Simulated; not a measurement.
In2H2F4 at 2 levels of theory: results, times and hardware

In2H2F4 has 8 atoms, and is taken here with a charge of +1 and with spin multiplicity 2. A run at the B2GP-PLYP/def2-TZVP level (236 basis functions) took 2.8 min, on 4 threads of an Arm Neoverse V1.

Neighbour distances: In–In 3.35 Å, In–F 1.95 to 2.12 Å, In–H 1.69 Å. Single point, computed with an electronic-structure code. Settings: def2-SVPD (172 functions); unrestricted; core potential. PBE0 took 22 s on 2 threads of an Intel Xeon Platinum 8375C (Ice Lake). Result: energy −779.89490 hartree.

Another geometry was used too. Neighbour distances: In–In 3.34 Å, In–F 1.93 to 2.12 Å, In–H 1.68 Å. Single point with forces, computed with an electronic-structure code. Settings: def2-TZVP (236 functions); unrestricted; core potential. B2GP-PLYP (12 frozen orbitals) took 2.8 min on 4 threads of an Arm Neoverse V1. Result: energy −779.90584 hartree.

The B2GP-PLYP/def2-TZVP run was launched with:
    dft run in.yaml --threads 4 --pin off --events-out ev --progress --plain --max-ram 10444MiB

Each time is the wall time of a single run on a host shared with other jobs, which makes it rough. The times of the program are those of a development build of December 2026. Unless noted, its times include a search for a lower state from other starts. Results belong to these settings; their convergence is not shown here.
